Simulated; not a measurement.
# GaH3O at 6 levels of theory: results, times and hardware

GaH3O has 5 atoms, and is taken here as neutral and with spin multiplicity 1. A run at the CCSD(T)/def2-TZVPP level (121 basis functions) finished in 51 s, on 4 threads of an AMD EPYC. Every run below took under a minute.

Neighbour distances: Ga–O 2.16 Å, O–H 1.13 Å. No bond of normal length joins GaHO, H and H, which come within 1.23 Å. The geometry need not be a minimum. Single points with forces, computed with an electronic-structure code. Settings: def2-TZVPP (121 functions). Each one ran with 4 threads of an AMD EPYC.

| Method | Energy (hartree) | Correlation energy (hartree) | HOMO–LUMO gap (eV) | Dipole (D) | Wall time | Notes |
| --- | --- | --- | --- | --- | --- | --- |
| PBE-D4 | −2001.42653 | – | – | 3.47 | 1.3 s |  |
| r²SCAN-D4 | −2001.73086 | – | – | 3.72 | 2.3 s |  |
| LC-ωPBE | −2001.46843 | – | – | 4.62 | 2.1 s |  |
| PBE0-D4 | −2001.44560 | – | 3.53 | 3.91 | 1.7 s |  |
| ωB97M-V | −2001.64148 | – | – | 4.45 | 4.5 s |  |
| CCSD(T) | −2000.25674 | −0.53634 | – | – | 51 s | 10 frozen orbitals |

On like hardware and at like settings, r²SCAN-D4 took about 1.8 times as long as PBE-D4, ωB97M-V about 3.4 times and CCSD(T) about 39 times.

The CCSD(T) run was launched with `dft run in.yaml --threads 4 --pin off --events-out ev --progress --plain --max-ram 5222MiB`.

Times are wall-clock times, each measured once on a host shared with other jobs, which makes it rough. The program was a development build of December 2026, and later builds may differ in speed. Unless noted, its times include a search for a lower state from other starts. Results belong to these settings; their convergence is not shown here.
